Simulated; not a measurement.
# Timings for CH2AlSiSn: HF and r²SCAN

CH2AlSiSn has 6 atoms, and is taken here with a charge of −1 and with spin multiplicity 1. A run at the r²SCAN-D4/def2-SVPD level (116 basis functions) took 3.0 s, on 2 threads of an Arm Neoverse V2. Every run below took under ten seconds.

Neighbour distances include: Sn–Si 2.81 Å, Al–Sn 2.74 Å, Sn–C 2.16 Å, Al–Si 2.44 Å. Single points, computed with an electronic-structure code. Each run used 2 threads of an Arm Neoverse V2.

| Method | Basis | Energy (hartree) | HOMO–LUMO gap (eV) | Wall time | Notes |
| --- | --- | --- | --- | --- | --- |
| r²SCAN-D4 | def2-SVPD (116 functions) | −785.29116 | 1.28 | 3.0 s | no search from other starts; core potential |
| HF | STO-3G (52 functions) | −6526.11920 | – | 0.58 s |  |

No cost ratio is given, since the runs differ in settings.

The r²SCAN-D4/def2-SVPD run was launched with `dft run input.yaml --threads 2 --pin off --max-ram 4350MiB --events-out events.jsonl --progress --plain --runs-dir runs`.

Each time is the wall time of a single run on a shared host, where other jobs can slow it. The times of the program are those of a development build of December 2026. Unless noted, its times include a search for a lower state from other starts. Results belong to these settings; their convergence is not shown here.
